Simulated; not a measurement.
# The cost of calculations on TiH4SeO3

TiH4SeO3 has 9 atoms, and is taken here with a charge of +1 and with spin multiplicity 2. A run at the CCSD(T)/def2-TZVPP level (261 basis functions) finished in 32 s, on one NVIDIA H100 GPU and 2 threads of an AMD EPYC 7R13 (Zen 3).

Neighbour distances: Ti–Se 2.45 Å, Ti–O 1.78 to 1.79 Å, Se–H 1.47 Å, O–H 0.96 Å. Single points, computed with an electronic-structure code. Settings: unrestricted.

| Method | Basis | Energy (hartree) | Correlation energy (hartree) | Wall time | Hardware | Notes |
| --- | --- | --- | --- | --- | --- | --- |
| PBE-D4 | def2-TZVPP (261 functions) | −3478.30504 | – | 14 s | 2 threads, AMD EPYC 7R13 (Zen 3) |  |
| r²SCAN-D4 | def2-TZVPP (261 functions) | −3478.96238 | – | 28 s | 2 threads, AMD EPYC 7R13 (Zen 3) |  |
| B3LYP-D4 | def2-TZVPP (261 functions) | −3479.16130 | – | 17 s | 2 threads, AMD EPYC 7R13 (Zen 3) |  |
| PBE0-D4 | def2-TZVPP (261 functions) | −3478.36901 | – | 20 s | 2 threads, AMD EPYC 7R13 (Zen 3) |  |
| ωB97M-V | def2-TZVPP (261 functions) | −3478.82222 | – | 49 s | 2 threads, AMD EPYC 7R13 (Zen 3) |  |
| B2PLYP | def2-TZVPP (261 functions) | −3478.41436 | – | 32 s | 2 threads, AMD EPYC 7R13 (Zen 3) | 17 frozen orbitals |
| MP2 | def2-QZVPP (473 functions) | −3477.04804 | −1.80354 | 14 s | 1 × NVIDIA H100 + 2 threads, AMD EPYC 7R13 (Zen 3) | 17 frozen orbitals |
| CCSD(T) | def2-TZVPP (261 functions) | −3476.65402 | −1.48270 | 32 s | 1 × NVIDIA H100 + 2 threads, AMD EPYC 7R13 (Zen 3) | 17 frozen orbitals |

No ratio to PBE-D4/def2-TZVPP is drawn for the higher levels, because of different hardware or settings or searches for a lower state.

The CCSD(T)/def2-TZVPP run was launched with `dft run in.yaml --threads 2 --pin off --events-out ev --progress --plain --max-ram 32768MiB --backend cuda --devices 0, --max-vram 18GiB`.

Each time is the wall time of a single run on a host shared with other jobs, which makes it rough. Other jobs may have used the GPU too. The times of the program are those of a development build of December 2026. Unless noted, its times include a search for a lower state from other starts. The results hold for the settings shown, and need not be converged.
